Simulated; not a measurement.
# What PBEsol and HSE06 cost for YGa47O72

The system is a supercell of composition YGa47O72. A run at the HSE06 level (120 atoms, 1×1×1 shifted k mesh) took 54 s, on one NVIDIA GB200 GPU and 8 threads of an Arm Neoverse V2. Every run below took under a minute.

Cell: 120 atoms, edges of 12.277, 9.142 and 11.621 Å, angles of 90°, 103.7° and 90°, 10.56 Å³ per atom. Single point with forces, populations and analysis of states, run with an electronic-structure code. Settings: plane waves to 420 eV with PAW; a 1×1×1 shifted k mesh; no spin polarisation; symmetry off. HSE06 took 54 s on one NVIDIA GB200 GPU and 8 threads of an Arm Neoverse V2. Result: gap 5.07 eV, largest force 0.207 eV/Å.

Starting cell: 120 atoms, edges of 12.277, 9.142 and 11.621 Å, angles of 90°, 103.7° and 90°, 10.56 Å³ per atom. Its atoms' positions may differ from those above. Relaxation of the atoms, computed with an electronic-structure code. Further output: populations. Settings: plane waves to 420 eV with PAW; a 1×1×1 shifted k mesh; no spin polarisation; symmetry off. PBEsol took 7.7 s on one NVIDIA GB200 GPU and 8 threads of an Arm Neoverse V2. Result: gap 3.20 eV.

The HSE06 run was launched with `dft run in.yaml --threads 8 --pin off --max-ram 118750MiB --runs-dir r --events-out ev --progress --plain --backend cuda --devices 0, --max-vram 170GiB`.

Times are wall-clock times, each measured once on a shared host, where other jobs can slow it. Other jobs may have used the GPU too. The times of the program are those of a development build of December 2026. Gaps lie between the cell's highest filled and lowest empty level on the k mesh. Results belong to these settings; their convergence is not shown here.
